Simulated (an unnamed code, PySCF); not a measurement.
# Timings for C4H7O2P: r²SCAN, CAM-B3LYP and more

C4H7O2P (SMILES C#CP(=O)(O)CC) has 14 atoms, and is taken here as neutral and with spin multiplicity 1.

Neighbour distances include: P–O 1.47 to 1.61 Å, C–P 1.78 to 1.83 Å, C–C 1.20 to 1.52 Å, O–H 0.96 Å. Single points, run with the unnamed code. Each run used 4 threads of an Arm Neoverse V2.
- r²SCAN-D4 (def2-SVP, 137 functions; no search from other starts): 1.4 s; energy −647.88160 hartree
- HF (STO-3G, 46 functions): 0.14 s; energy −638.09893 hartree

No ratio is drawn from the two times, since the runs differ in settings.

Another geometry was used too. Neighbour distances include: P–O 1.50 to 1.69 Å, C–P 1.70 to 1.84 Å, C–C 1.24 to 1.60 Å, O–H 0.94 Å. TDDFT calculation with polarisability and fields on a grid, run with PySCF 2.14.0 (with in-house routines). Settings: def2-SVPD (206 functions); density fitting; CAM-B3LYP (5 singlets and 2 triplets). Result: lowest singlet excitation 5.50 eV, HOMO–LUMO gap 9.66 eV.

The r²SCAN-D4/def2-SVP run was launched with `dft run input.yaml --threads 4 --pin off --max-ram 7830MiB --events-out events.jsonl --progress --plain --runs-dir runs`.

Each time is the wall time of a single run on a shared host, where other jobs can slow it. The times of the unnamed code are those of a development build of December 2026. Unless noted, its times include a search for a lower state from other starts. The results hold for the settings shown, and need not be converged.
